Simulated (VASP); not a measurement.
LiGaTe2: results and run times by method

The system is a crystal of composition LiGaTe2. A run at the HSE06 level (4 atoms, 6×6×2 k mesh) needed 24 min in VASP, with 4 MPI ranks on an Intel Xeon Platinum 8375C (Ice Lake).

Cell: 4 atoms, space group P3m1, edges of 4.356, 4.356 and 7.292 Å, angles of 90°, 90° and 120°, 29.96 Å³ per atom. Single points with forces and stress, run with VASP 6.6.1.

Method  Basis                          k mesh  Gap (eV)  Pressure (GPa)  Largest force (eV/Å)  Wall time  Hardware                                                 Notes
r²SCAN  PAW (Ga_d, Li_sv, Te), 830 eV  6×6×4   none      0.0             0.031                 16 min     1 MPI rank, Intel Xeon Platinum 8488C (Sapphire Rapids)  spin-polarised; also populations
HSE06   PAW (Ga_d, Li_sv, Te), 650 eV  6×6×2   0.16      −0.3            0.046                 24 min     4 MPI ranks, Intel Xeon Platinum 8375C (Ice Lake)        no spin polarisation; also fields on a grid

No ratio is drawn from the two times, since the runs differ in hardware and settings. The times of r²SCAN and HSE06 include a first step with PBE, which took 3.0 min and 19 s.

Each step of the HSE06 run was launched with:
    mpirun -np 4 vasp_std > vasp.out

Times are wall-clock times, each measured once on a host shared with other jobs, which makes it rough. Gaps are read on the k mesh, which can miss the band edges. The results hold for the settings shown, and need not be converged.
